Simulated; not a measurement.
# The cost of calculations on CHF2OSi

CHF2OSi (SMILES O=[C+][SiH](F)F) has 6 atoms, and is taken here with a charge of +1 and with spin multiplicity 1. A run at the MP2/def2-TZVPP level (180 basis functions) finished in 4.5 s, on 1 thread of an Arm Neoverse V1.

Neighbour distances: Si–F 1.58 Å, Si–C 2.05 Å, C–O 1.11 Å, Si–H 1.46 Å. Single points, computed with an electronic-structure code. Each run used 1 thread of an Arm Neoverse V1.
- PBE0 (def2-TZVPD, 209 functions; also forces): 9.9 s; energy −602.61749 hartree, HOMO–LUMO gap 8.74 eV
- MP2 (def2-TZVPP, 180 functions; 9 frozen orbitals): 4.5 s; energy −602.07861 hartree, correlation energy −0.96067 hartree
- CCSD(T) (def2-SVP, 79 functions; 9 frozen orbitals): 2.8 s; energy −601.38431 hartree, correlation energy −0.78440 hartree

No ratio to PBE0/def2-TZVPD is drawn for MP2/def2-TZVPP or CCSD(T)/def2-SVP, since the runs differ in settings.

Another geometry was used too. Neighbour distances: Si–F 1.56 Å, Si–C 2.05 Å, C–O 1.10 Å, Si–H 1.43 Å. Single point, run with an electronic-structure code. Settings: def2-SVP (79 functions); no search from other starts. r²SCAN-D4 took 1.8 s on 1 thread of an Arm Neoverse V1. Result: energy −602.38316 hartree.

The MP2/def2-TZVPP run was launched with `dft run input.yaml --threads 1 --pin off --max-ram 2610MiB --events-out events.jsonl --progress --plain --runs-dir runs`.

Each time is the wall time of a single run on a shared host, where other jobs can slow it. The times of the program are those of a development build of December 2026. Unless noted, its times include a search for a lower state from other starts. The results hold for the settings shown, and need not be converged.
